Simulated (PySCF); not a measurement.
C4H4ClN3: results and run times by method

C4H4ClN3 (SMILES C=Cn1nncc1Cl) has 12 atoms, and is taken here as neutral and with spin multiplicity 1. An NMR calculation at the PBE0/pcSseg-1 level (163 basis functions) finished in 17 s in PySCF, on 1 thread of an Arm Neoverse V1. Every run below took under a minute.

Neighbour distances include: C–Cl 1.79 Å, N–N 1.25 to 1.34 Å, C–N 1.37 to 1.40 Å, C–C 1.36 to 1.39 Å. TDDFT calculation with polarisability, run with PySCF 2.14.0 (with in-house routines). Settings: def2-SVPD (199 functions); density fitting. CAM-B3LYP (5 singlets and 2 triplets) took 32 s on 1 thread of an Arm Neoverse V1. Result: lowest singlet excitation 4.80 eV, HOMO–LUMO gap 8.36 eV.

The geometry is the same as above. NMR calculation with field gradients, computed with PySCF 2.14.0 (with in-house routines). Settings: pcSseg-1 (163 functions); density fitting. PBE0 took 17 s on 1 thread of an Arm Neoverse V1. Result: mean C shielding 46.3 ppm, mean H shielding 23.90 ppm, HOMO–LUMO gap 6.04 eV.

Times are wall-clock times, each measured once on a shared host, where other jobs can slow it. The results hold for the settings shown, and need not be converged.
